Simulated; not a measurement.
# The cost of calculations on C2H4LiO2

C2H4LiO2 (SMILES [CH2]1[O]2->[Li]13<-[CH2]2[O]3) has 9 atoms, and is taken here as neutral and with spin multiplicity 2. A run at the r²SCAN-D4/def2-SVP level (85 basis functions) needed 2.8 s, on 2 threads of an Arm Neoverse V1. Every run below took under ten seconds.

Neighbour distances: C–O 1.32 to 1.46 Å, Li–O 1.64 to 2.25 Å, Li–C 2.34 to 2.38 Å, C–H 1.08 to 1.11 Å. Single points, run with an electronic-structure code. Settings: unrestricted. Each one ran with 2 threads of an Arm Neoverse V1.
- r²SCAN-D4 (def2-SVP, 85 functions; no search from other starts): 2.8 s; energy −236.24875 hartree
- HF (STO-3G, 29 functions): 0.28 s; energy −232.13655 hartree

No ratio is drawn from the two times, since the runs differ in settings.

The r²SCAN-D4/def2-SVP run was launched with `dft run input.yaml --threads 2 --pin off --max-ram 4350MiB --events-out events.jsonl --progress --plain --runs-dir runs`.

Times are wall-clock times, each measured once on a host shared with other jobs, which makes it rough. The times of the program are those of a development build of December 2026. Unless noted, its times include a search for a lower state from other starts. The results hold for the settings shown, and need not be converged.
